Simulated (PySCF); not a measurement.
Timings for C4H10GeSi: mPW1PW91 and PBE0

C4H10GeSi (SMILES CC[SiH2]C#[C][GeH3]) has 16 atoms, and is taken here as neutral and with spin multiplicity 1. A TDDFT calculation at the PBE0/def2-SVPD level (222 basis functions) took 69 s in PySCF, on 1 thread of an Arm Neoverse V1. Every run below took under five minutes.

Neighbour distances include: Ge–C 1.89 Å, Si–C 1.85 to 1.91 Å, C–C 1.21 to 1.52 Å, Ge–H 1.49 Å. TDDFT calculations with polarisability, run with PySCF 2.14.0 (with in-house routines). Settings: def2-SVPD (222 functions); density fitting. Each one ran with 1 thread of an Arm Neoverse V1.

Method    Lowest singlet excitation (eV)  HOMO–LUMO gap (eV)  Wall time  Notes
PBE0      5.75                            7.54                69 s       6 singlets and 2 triplets; also fields on a grid
mPW1PW91  5.75                            7.56                56 s       6 singlets

No ratio is drawn from the two times, since the runs differ in settings.

Times are wall-clock times, each measured once on a shared host, where other jobs can slow it. Results belong to these settings; their convergence is not shown here.
